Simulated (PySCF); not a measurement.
# What PBE and B3LYP cost for C2H6GeN2

C2H6GeN2 (SMILES N#C[CH2][GeH2][NH2]) has 11 atoms, and is taken here as neutral and with spin multiplicity 1. An NMR calculation at the B3LYP/pcSseg-2 level (291 basis functions) needed 30 s in PySCF, on 1 thread of an Arm Neoverse V2. Every run below took under five minutes.

Neighbour distances include: Ge–N 1.83 Å, Ge–C 1.98 Å, C–N 1.16 Å, C–C 1.45 Å. NMR calculations, run with PySCF 2.14.0 (with in-house routines). Settings: pcSseg-2 (291 functions); density fitting.

| Method | Mean C shielding (ppm) | Mean H shielding (ppm) | HOMO–LUMO gap (eV) | Wall time | Hardware |
| --- | --- | --- | --- | --- | --- |
| BLYP | 112.8 | 28.99 | 5.37 | 41 s | 1 thread, Arm Neoverse V2 |
| PBE | 116.8 | 28.80 | 5.42 | 41 s | 1 thread, Arm Neoverse V2 |
| B3LYP | 115.8 | 29.09 | 7.15 | 30 s | 1 thread, Arm Neoverse V2 |
| PBE0 | 120.2 | 28.98 | 7.65 | 77 s | 1 thread, Arm Neoverse N1 |

On like hardware and at like settings, B3LYP took about 0.73 times as long as PBE. A ratio under one can come from fewer iterations or a quieter host. No ratio to PBE is drawn for PBE0, since the runs differ in hardware.

Times are wall-clock times, each measured once on a host shared with other jobs, which makes it rough. The results hold for the settings shown, and need not be converged.
